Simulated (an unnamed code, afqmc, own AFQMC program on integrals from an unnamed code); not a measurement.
# What PBE and CCSDT(Q) cost for GeNH2

GeNH2 has 4 atoms, and is taken here as neutral and with spin multiplicity 4, which need not be its ground state. A run at the CCSDT(Q)/cc-pVTZ level (101 basis functions) needed 15 s in the unnamed code, on one NVIDIA H100 GPU and 2 threads of an AMD EPYC 7R13 (Zen 3).

Neighbour distances: Ge–N 1.94 Å, Ge–H 1.55 Å. The geometry need not be a minimum. Single points, run with the unnamed code.

| Method | Basis | Energy (hartree) | Correlation energy (hartree) | Wall time | Hardware | Notes |
| --- | --- | --- | --- | --- | --- | --- |
| PBE | cc-pVTZ (101 functions) | −2132.45131 | – | 3.2 s | 1 × NVIDIA H100 + 2 threads, AMD EPYC 7R13 (Zen 3) | unrestricted |
| r²SCAN | cc-pVTZ (101 functions) | −2132.80205 | – | 2.7 s | 1 × NVIDIA H100 + 2 threads, AMD EPYC 7R13 (Zen 3) | unrestricted |
| HF | cc-pVTZ (101 functions) | −2130.93294 | – | 2.0 s | 1 thread, AMD EPYC 7R13 (Zen 3) | unrestricted |
| B3LYP | cc-pVTZ (101 functions) | −2132.88776 | – | 1.5 s | 1 × NVIDIA H100 + 2 threads, AMD EPYC 7R13 (Zen 3) | unrestricted |
| PBE0 | cc-pVTZ (101 functions) | −2132.51139 | – | 2.8 s | 1 × NVIDIA H100 + 2 threads, AMD EPYC 7R13 (Zen 3) | unrestricted |
| ωB97M-V | cc-pVTZ (101 functions) | −2132.69643 | – | 4.5 s | 1 × NVIDIA H100 + 2 threads, AMD EPYC 7R13 (Zen 3) | unrestricted |
| B2PLYP | cc-pVTZ (101 functions) | −2132.38076 | – | 1.7 s | 1 × NVIDIA H100 + 2 threads, AMD EPYC 7R13 (Zen 3) | 15 frozen orbitals; unrestricted |
| RPA@PBE | cc-pVTZ (101 functions) | −2131.34846 | −0.45828 | 2.4 s | 1 × NVIDIA H100 + 2 threads, AMD EPYC 7R13 (Zen 3) | 15 frozen orbitals; unrestricted |
| SC-NEVPT2(5,5) | cc-pVDZ (51 functions) | −2131.02049 | – | 2.1 s | 1 thread, Arm Neoverse V1 | frozen core; restricted open-shell |
| CCSD(T) | cc-pVTZ (101 functions) | −2131.20067 | −0.26771 | 2.8 s | 1 × NVIDIA H100 + 2 threads, AMD EPYC 7R13 (Zen 3) | 15 frozen orbitals; unrestricted |
| CCSDT(Q) | cc-pVTZ (101 functions) | −2131.20243 | −0.26946 | 15 s | 1 × NVIDIA H100 + 2 threads, AMD EPYC 7R13 (Zen 3) | 15 frozen orbitals; unrestricted |

No ratio to PBE/cc-pVTZ is drawn for the higher levels, because of different hardware or settings or searches for a lower state. CCSDT(Q)/cc-pVTZ lies 1.76 millihartree below CCSD(T)/cc-pVTZ.

The geometry is the same as above. Single point, computed with afqmc (an in-house AFQMC program). Settings: cc-pVDZ (51 functions); unrestricted; 11 correlated electrons; integrals made beforehand. AFQMC/HF (phaseless, with the HF trial state; statistical error 1.36 millihartree) result: energy −2131.05849 hartree.

Another geometry was used too. Neighbour distances: Ge–N 2.11 Å, Ge–H 1.55 Å. The geometry need not be a minimum. Single points, run with the unnamed code. Settings: cc-pVDZ (51 functions). Each run used 1 thread of an Arm Neoverse V1.

| Method | Energy (hartree) | Correlation energy (hartree) | Wall time | Notes |
| --- | --- | --- | --- | --- |
| PBE | −2132.36152 | – | 3.0 s | unrestricted |
| MP2 | −2131.01414 | −0.18490 | 1.6 s | 15 frozen orbitals; restricted open-shell; no search from other starts; also forces |

No ratio is drawn from the two times, since the runs differ in settings.

The CCSDT(Q)/cc-pVTZ run was launched with `dft run in.yaml --threads 2 --pin off --events-out ev --progress --plain --max-ram 23808MiB --backend cuda --devices 0, --max-vram 18GiB`.

Times are wall-clock times, each measured once on a shared host, where other jobs can slow it. Other jobs may have used the GPU too. The unnamed code was a development build of December 2026, and later builds may differ in speed. Unless noted, its times include a search for a lower state from other starts. Results belong to these settings; their convergence is not shown here.
